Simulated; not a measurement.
# FeS2: results and run times by method

FeS2 has 3 atoms, and is taken here with a charge of −1 and with spin multiplicity 2. A run at the PBE0-D4/def2-TZVPD level (140 basis functions) needed 2.0 min, on 2 threads of an AMD EPYC 7571, building on an earlier run. Every run below took under five minutes.

Neighbour distances: Fe–S 2.21 Å, S–S 2.00 Å. Single points, computed with an electronic-structure code. Settings: def2-TZVPD (140 functions); unrestricted; no search from other starts; started from an earlier run. Hardware for each run: 2 threads of an AMD EPYC 7571.

| Method | Energy (hartree) | Wall time | Notes |
| --- | --- | --- | --- |
| LDA | −2054.98173 | 17 s |  |
| PBE-D4 | −2059.60156 | 49 s | also forces |
| r²SCAN-D4 | −2060.08751 | 2.2 min |  |
| CAM-B3LYP-D4 | −2060.24109 | 82 s |  |
| PBE0-D4 | −2059.64997 | 2.0 min |  |

No ratio to PBE-D4 is drawn for r²SCAN-D4, CAM-B3LYP-D4 or PBE0-D4, since the runs differ in settings. The highest filled level lies above zero in at least one run, where the extra charge is then held only by the finite basis. ⟨S²⟩ of the unrestricted determinant reaches 2.58, against 0.75 for a pure spin state.

The PBE0-D4 run was launched with `dft run in.yaml --threads 2 --pin off --events-out ev --progress --plain --max-ram 4352MiB`.

Each time is the wall time of a single run on a host shared with other jobs, which makes it rough. The times of the program are those of a development build of December 2026. Results belong to these settings; their convergence is not shown here.
